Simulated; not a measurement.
# Si24AsO46 at 4 levels of theory: results, times and hardware

The system is a supercell of composition Si24AsO46 with a charge of +1 per cell. A run at the HSE06 level (71 atoms, 1×1×1 k mesh) took 18 s, on one NVIDIA H100 GPU and 4 threads of an AMD EPYC 7R13 (Zen 3).

Cell: 71 atoms, edges of 9.902, 9.902 and 10.886 Å, angles of 90°, 90° and 120°, 13.02 Å³ per atom. Single points with forces, populations and analysis of states, computed with an electronic-structure code. Settings: no spin polarisation. Hardware for each run: one NVIDIA H100 GPU and 4 threads of an AMD EPYC 7R13 (Zen 3).
- PBE (plane waves to 420 eV with PAW; 1×1×1 shifted mesh; symmetry off): 2.5 s; gap 2.05 eV, largest force 0.137 eV/Å
- PBEsol (plane waves to 420 eV with PAW; 1×1×1 mesh): 2.2 s; gap 2.01 eV, largest force 0.050 eV/Å
- r²SCAN (plane waves to 500 eV with PAW; 1×1×1 shifted mesh; symmetry off): 5.6 s; gap 2.37 eV, largest force 0.296 eV/Å
- HSE06 (plane waves to 420 eV with PAW; 1×1×1 mesh): 18 s; gap 3.28 eV, largest force 0.452 eV/Å

No ratio to PBE is drawn for r²SCAN or HSE06, since the runs differ in settings. The gap is 1.27 eV wider with HSE06 than with PBEsol.

The HSE06 run was launched with `dft run in.yaml --threads 4 --pin off --max-ram 42750MiB --runs-dir r --events-out ev --progress --plain --backend cuda --devices 0, --max-vram 37GiB`.

Each time is the wall time of a single run on a host shared with other jobs, which makes it rough. Other jobs may have used the GPU too. The times of the program are those of a development build of December 2026. Gaps lie between the cell's highest filled and lowest empty level on the k mesh. The 1×1×1 mesh is coarse, and a denser one would cost more. Results belong to these settings; their convergence is not shown here.
